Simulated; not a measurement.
# What HF and r²SCAN cost for C3H11AlSe

C3H11AlSe (SMILES CC(C)[SeH+][AlH3-]) has 16 atoms, and is taken here as neutral and with spin multiplicity 1. A run at the r²SCAN-D4/def2-SVP level (147 basis functions) took 4.5 s, on 2 threads of an Arm Neoverse V2.

Neighbour distances include: Al–Se 2.57 Å, C–Se 2.00 Å, C–C 1.52 Å, Se–H 1.45 Å. Single points, run with an electronic-structure code. Each one ran with 2 threads of an Arm Neoverse V2.

| Method | Basis | Energy (hartree) | HOMO–LUMO gap (eV) | Wall time | Notes |
| --- | --- | --- | --- | --- | --- |
| r²SCAN-D4 | def2-SVP (147 functions) | −2764.33544 | 5.29 | 4.5 s | no search from other starts |
| HF | STO-3G (53 functions) | −2731.17326 | – | 0.38 s |  |

No ratio is drawn from the two times, since the runs differ in settings.

The r²SCAN-D4/def2-SVP run was launched with `dft run input.yaml --threads 2 --pin off --max-ram 6090MiB --events-out events.jsonl --progress --plain --runs-dir runs`.

Each time is the wall time of a single run on a host shared with other jobs, which makes it rough. The times of the program are those of a development build of December 2026. Unless noted, its times include a search for a lower state from other starts. Results belong to these settings; their convergence is not shown here.
